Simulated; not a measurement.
# What r²SCAN and CCSD(T) cost for CH5BClLiSi

CH5BClLiSi has 10 atoms, and is taken here as neutral and with spin multiplicity 1. A run at the CCSD(T)/def2-SVP level (98 basis functions) needed 3.9 s, on 2 threads of an Arm Neoverse V2. Every run below took under ten seconds.

Neighbour distances include: Si–Cl 2.23 Å, Si–C 1.83 Å, Li–Cl 2.28 Å, Li–Si 2.71 Å. Single points, computed with an electronic-structure code. Each one ran with 2 threads of an Arm Neoverse V2.

| Method | Basis | Energy (hartree) | Correlation energy (hartree) | HOMO–LUMO gap (eV) | Dipole (D) | Wall time | Notes |
| --- | --- | --- | --- | --- | --- | --- | --- |
| PBE0 | def2-TZVPD (225 functions) | −822.91492 | – | 5.64 | 2.53 | 6.6 s | also forces |
| MP2 | def2-TZVPP (235 functions) | −822.10005 | −0.63902 | – | – | 3.9 s | 12 frozen orbitals |
| CCSD(T) | def2-SVP (98 functions) | −821.66806 | −0.54209 | – | – | 3.9 s | 12 frozen orbitals |

No ratio to PBE0/def2-TZVPD is drawn for MP2/def2-TZVPP or CCSD(T)/def2-SVP, since the runs differ in settings.

Another geometry was used too. Neighbour distances include: Si–Cl 2.14 Å, Si–C 1.84 Å, Li–Cl 2.18 Å, Li–Si 2.95 Å. Single point, run with an electronic-structure code. Settings: def2-SVP (98 functions); no search from other starts. r²SCAN-D4 took 1.8 s on 2 threads of an Arm Neoverse V2. Result: energy −822.84814 hartree.

The CCSD(T)/def2-SVP run was launched with `dft run input.yaml --threads 2 --pin off --max-ram 4350MiB --events-out events.jsonl --progress --plain --runs-dir runs`.

Times are wall-clock times, each measured once on a shared host, where other jobs can slow it. The program was a development build of December 2026, and later builds may differ in speed. Unless noted, its times include a search for a lower state from other starts. The results hold for the settings shown, and need not be converged.
